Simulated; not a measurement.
# The cost of calculations on CH2OSe

CH2OSe (SMILES OC#[SeH]) has 5 atoms, and is taken here as neutral and with spin multiplicity 1. A run at the r²SCAN-D4/def2-SVP level (70 basis functions) took 0.91 s, on 2 threads of an Arm Neoverse V1. Every run below took under ten seconds.

Neighbour distances: C–Se 1.88 Å, C–O 1.27 Å, Se–H 1.44 Å, O–H 0.98 Å. Single points, run with an electronic-structure code. Each run used 2 threads of an Arm Neoverse V1.

| Method | Basis | Energy (hartree) | Wall time | Notes |
| --- | --- | --- | --- | --- |
| r²SCAN-D4 | def2-SVP (70 functions) | −2515.53908 | 0.91 s | no search from other starts |
| HF | STO-3G (30 functions) | −2485.84678 | 0.10 s |  |

No cost ratio is given, since the runs differ in settings.

The r²SCAN-D4/def2-SVP run was launched with `dft run input.yaml --threads 2 --pin off --max-ram 4350MiB --events-out events.jsonl --progress --plain --runs-dir runs`.

Each time is the wall time of a single run on a shared host, where other jobs can slow it. The program was a development build of December 2026, and later builds may differ in speed. Unless noted, its times include a search for a lower state from other starts. The results hold for the settings shown, and need not be converged.
